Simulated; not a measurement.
# Timings for CH3W: PBE, CCSDT(Q) and more

CH3W has 5 atoms, and is taken here with a charge of +1 and with spin multiplicity 1. A run at the CCSDT(Q)/def2-TZVPP level (129 basis functions) took 65 s, on one NVIDIA H100 GPU and 2 threads of an AMD EPYC 7R13 (Zen 3).

Neighbour distances: W–C 2.01 Å, C–H 1.09 to 1.11 Å. Single points, computed with an electronic-structure code. Settings: def2-TZVPP (129 functions); core potential.

| Method | Energy (hartree) | Correlation energy (hartree) | Wall time | Hardware | Notes |
| --- | --- | --- | --- | --- | --- |
| PBE | −106.54505 | – | 15 s | 1 × NVIDIA H100 + 2 threads, AMD EPYC 7R13 (Zen 3) | unrestricted |
| revPBE | −106.63592 | – | 15 s | 1 × NVIDIA H100 + 2 threads, AMD EPYC 7R13 (Zen 3) | unrestricted |
| r²SCAN | −106.58377 | – | 20 s | 1 × NVIDIA H100 + 2 threads, AMD EPYC 7R13 (Zen 3) | unrestricted; also forces |
| HF | −105.66041 | – | 36 s | 1 thread, AMD EPYC 7R13 (Zen 3) | unrestricted |
| B3LYP | −106.59847 | – | 8.5 s | 1 × NVIDIA H100 + 2 threads, AMD EPYC 7R13 (Zen 3) | unrestricted |
| PBE0 | −106.50835 | – | 9.5 s | 1 × NVIDIA H100 + 2 threads, AMD EPYC 7R13 (Zen 3) | unrestricted; also forces |
| ωB97M-V | −106.44435 | – | 18 s | 1 × NVIDIA H100 + 2 threads, AMD EPYC 7R13 (Zen 3) | unrestricted; also forces |
| B2PLYP | −106.33289 | – | 17 s | 1 × NVIDIA H100 + 2 threads, AMD EPYC 7R13 (Zen 3) | 5 frozen orbitals; unrestricted |
| RPA@PBE | −106.15785 | −0.52972 | 16 s | 1 × NVIDIA H100 + 2 threads, AMD EPYC 7R13 (Zen 3) | 5 frozen orbitals; unrestricted |
| CCSD(T) | −105.94883 | −0.35114 | 54 s | 1 × NVIDIA H100 + 2 threads, AMD EPYC 7R13 (Zen 3) | 5 frozen orbitals; also forces |
| CCSDT(Q) | −105.95810 | −0.36041 | 65 s | 1 × NVIDIA H100 + 2 threads, AMD EPYC 7R13 (Zen 3) | 5 frozen orbitals |

No ratio to PBE is drawn for the higher levels, because of different settings or searches for a lower state. ⟨S²⟩ of the unrestricted determinant reaches 1.96, against 0.00 for a pure spin state. CCSDT(Q) lies 9.27 millihartree below CCSD(T).

The CCSDT(Q) run was launched with `dft run in.yaml --threads 2 --pin off --events-out ev --progress --plain --max-ram 24576MiB --backend cuda --devices 0, --max-vram 18GiB`.

Times are wall-clock times, each measured once on a shared host, where other jobs can slow it. Other jobs may have used the GPU too. The times of the program are those of a development build of December 2026. Unless noted, its times include a search for a lower state from other starts. The results hold for the settings shown, and need not be converged.
